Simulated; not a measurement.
# The cost of calculations on BaAg2GeS4

The system is a crystal of composition BaAg2GeS4. A run at the HSE06 level (8 atoms, 4×4×4 k mesh) finished in 3.6 min, on 2 threads of an AMD EPYC 9R45 (Zen 5). Every run below took under five minutes.

Cell: 8 atoms, space group I-42m, edges of 6.231 Å, angles of 114.7°, 114.7° and 99.5°, 22.77 Å³ per atom. Single points with forces, stress, DOS, Bader charges, populations and fields on a grid, run with an electronic-structure code. Settings: plane waves to 420 eV with PAW (an earlier set); no spin polarisation. Each one ran with 2 threads of an AMD EPYC 9R45 (Zen 5).

| Method | k mesh | Gap (eV) | Pressure (GPa) | Largest force (eV/Å) | Wall time | Notes |
| --- | --- | --- | --- | --- | --- | --- |
| PBEsol | 6×6×6 | 0.48 | 0.0 | 0.005 | 35 s | also bands on a path |
| HSE06 | 4×4×4 | 1.65 | 2.4 | 0.400 | 3.6 min | also bands on a path |
| PBE0 | 4×4×4 | 2.32 | 2.3 | 0.425 | 1.7 min |  |

No ratio to PBEsol is drawn for HSE06 or PBE0, since the runs differ in settings.

Starting cell: 8 atoms, space group I-42m, edges of 6.304 Å, angles of 114.1°, 114.1° and 100.6°, 23.69 Å³ per atom. Relaxation of cell and atoms, run with an electronic-structure code. Further output: fields on a grid. Settings: plane waves to 500 eV with PAW; a 4×4×4 k mesh; no spin polarisation. r²SCAN took 2.7 min on 1 thread of an Intel Xeon Platinum 8259CL (Cascade Lake). Result: relaxed volume 23.71 Å³/atom, gap 1.04 eV.

The HSE06 run was launched with `dft run input.yaml --threads 2 --pin off --max-ram 5632MiB --backend cpu --events-out ev --progress --plain --runs-dir out`.

Times are wall-clock times, each measured once on a shared host, where other jobs can slow it. The times of the program are those of a development build of December 2026. Gaps are read on the k mesh, which can miss the band edges. The results hold for the settings shown, and need not be converged.
